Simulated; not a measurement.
# The cost of calculations on CH4AlGaSn

CH4AlGaSn has 8 atoms, and is taken here as neutral and with spin multiplicity 1. A run at the r²SCAN-D4/def2-SVP level (110 basis functions) finished in 2.5 s, on 2 threads of an Arm Neoverse V1.

Neighbour distances include: Sn–C 2.24 Å, Ga–Al 2.64 Å, Al–C 2.02 Å, Sn–H 1.83 Å. No bond of normal length joins CH3AlGaSn and H, which come within 2.09 Å. Single points, run with an electronic-structure code. Hardware for each run: 2 threads of an Arm Neoverse V1.
- r²SCAN-D4 (def2-SVP, 110 functions; no search from other starts; core potential): 2.5 s; energy −2421.67083 hartree
- HF (STO-3G, 63 functions): 4.2 s; energy −8142.70672 hartree

No ratio is drawn from the two times, since the runs differ in settings.

The r²SCAN-D4/def2-SVP run was launched with `dft run input.yaml --threads 2 --pin off --max-ram 4350MiB --events-out events.jsonl --progress --plain --runs-dir runs`.

Each time is the wall time of a single run on a shared host, where other jobs can slow it. The times of the program are those of a development build of December 2026. Unless noted, its times include a search for a lower state from other starts. Results belong to these settings; their convergence is not shown here.
